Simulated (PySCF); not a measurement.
# How long does PBE0 take for C5H14AlN?

C5H14AlN (SMILES C[NH+]([AlH3-])C1CCC1) has 21 atoms, and is taken here as neutral and with spin multiplicity 1. An NMR calculation at the PBE0/pcSseg-1 level (196 basis functions) finished in 52 s in PySCF, on 1 thread of an Arm Neoverse N1.

Neighbour distances include: Al–N 2.07 Å, C–N 1.46 to 1.47 Å, C–C 1.53 to 1.54 Å, Al–H 1.61 Å. NMR calculations, computed with PySCF 2.14.0 (with in-house routines). Settings: pcSseg-1 (196 functions); density fitting. Each run used 1 thread of an Arm Neoverse N1.
- PBE: 70 s; mean C shielding 144.7 ppm, mean H shielding 28.73 ppm, HOMO–LUMO gap 5.71 eV
- PBE0 (also field gradients): 52 s; mean C shielding 150.7 ppm, mean H shielding 28.86 ppm, HOMO–LUMO gap 7.80 eV

No ratio is drawn from the two times, since the runs differ in settings.

Each time is the wall time of a single run on a shared host, where other jobs can slow it. Results belong to these settings; their convergence is not shown here.
